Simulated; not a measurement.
Ga3P2: results and run times by method

Ga3P2 has 5 atoms, and is taken here with a charge of +1 and with spin multiplicity 1. A run at the CCSD(T)/def2-SVP level (132 basis functions) took 20 s, on 4 threads of an Arm Neoverse V2, building on an earlier run. Every run below took under a minute.

Neighbour distances: Ga–Ga 2.77 Å, Ga–P 2.41 to 2.78 Å, P–P 2.13 Å. Single points, run with an electronic-structure code. Settings: no search from other starts. Each run used 4 threads of an Arm Neoverse V2.

Method     Basis                      Energy (hartree)  Correlation energy (hartree)  HOMO–LUMO gap (eV)  Wall time  Notes
PBE-D4     def2-TZVP (218 functions)  −6455.93599       –                             0.48                2.8 s      started from an earlier run
r²SCAN-D4  def2-TZVP (218 functions)  −6456.99980       –                             0.63                8.5 s      started from an earlier run
PBE0-D4    def2-TZVP (218 functions)  −6456.08080       –                             1.94                6.5 s
CCSD(T)    def2-SVP (132 functions)   −6450.89405       −0.87489                      –                   20 s       37 frozen orbitals; started from an earlier run

No ratio to PBE-D4/def2-TZVP is drawn for r²SCAN-D4/def2-TZVP, PBE0-D4/def2-TZVP or CCSD(T)/def2-SVP, because of different settings or a start from an earlier run.

The CCSD(T)/def2-SVP run was launched with:
    dft run in.yaml --threads 4 --pin off --events-out ev --progress --plain --max-ram 4787MiB

Each time is the wall time of a single run on a host shared with other jobs, which makes it rough. The times of the program are those of a development build of December 2026. Results belong to these settings; their convergence is not shown here.
